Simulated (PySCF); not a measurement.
How long does B3LYP take for CH7NOSi3?

CH7NOSi3 (SMILES N#C[SiH]([SiH3])O[SiH3]) has 13 atoms, and is taken here as neutral and with spin multiplicity 1. An NMR calculation at the B3LYP/pcSseg-1 level (158 basis functions) needed 15 s in PySCF, on 1 thread of an Arm Neoverse V2. Every run below took under a minute.

Neighbour distances include: Si–Si 2.34 Å, Si–O 1.65 to 1.67 Å, Si–C 1.87 Å, C–N 1.16 Å. NMR calculations, computed with PySCF 2.14.0 (with in-house routines). Settings: pcSseg-1 (158 functions); density fitting. Each run used 1 thread of an Arm Neoverse V2.

Method     Mean C shielding (ppm)  Mean H shielding (ppm)  HOMO–LUMO gap (eV)  Wall time
LDA        53.3                    25.99                   4.88                15 s
PBE        58.6                    26.57                   5.04                19 s
B3LYP      54.9                    26.99                   6.81                15 s
CAM-B3LYP  54.7                    26.95                   9.61                21 s
PBE0       58.2                    26.78                   7.18                15 s

At the same numerical settings on the same kind of machine, PBE0 took about 0.81 times as long as PBE. A ratio under one can come from fewer iterations or a quieter host.

Times are wall-clock times, each measured once on a host shared with other jobs, which makes it rough. Results belong to these settings; their convergence is not shown here.
